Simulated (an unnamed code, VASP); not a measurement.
ScAl2As3: results and run times by method

The system is a crystal of composition ScAl2As3. A relaxation of cell and atoms at the r²SCAN+rVV10 level (6 atoms, 6×6×8 k mesh) took 2.4 min in the unnamed code, on 2 threads of an Arm Neoverse V2.

Starting cell: 6 atoms, space group Cmmm, edges of 8.370, 8.370 and 2.728 Å, angles of 90°, 90° and 143.8°, 18.83 Å³ per atom. Relaxation of cell and atoms, computed with the unnamed code. Settings: plane waves to 500 eV with PAW; a 6×6×8 k mesh; no spin polarisation. r²SCAN+rVV10 took 2.4 min on 2 threads of an Arm Neoverse V2. Result: relaxed volume 19.15 Å³/atom, no gap.

The cell is the same as at the start above. Single point with forces and stress, run with VASP 6.6.1. Settings: plane waves to 500 eV with PAW (Al, As, Sc_sv); a 6×6×6 k mesh; no spin polarisation; PBEsol, with 1 MPI rank on an AMD EPYC (Zen 5). Result: no gap, pressure 0.3 GPa, largest force 0.009 eV/Å.

The r²SCAN+rVV10 run was launched with:
    dft run input.yaml --threads 2 --pin off --max-ram 2211MiB --backend cpu --events-out ev --progress --plain --runs-dir out

Times are wall-clock times, each measured once on a host shared with other jobs, which makes it rough. The times of the unnamed code are those of a development build of December 2026. The results hold for the settings shown, and need not be converged.
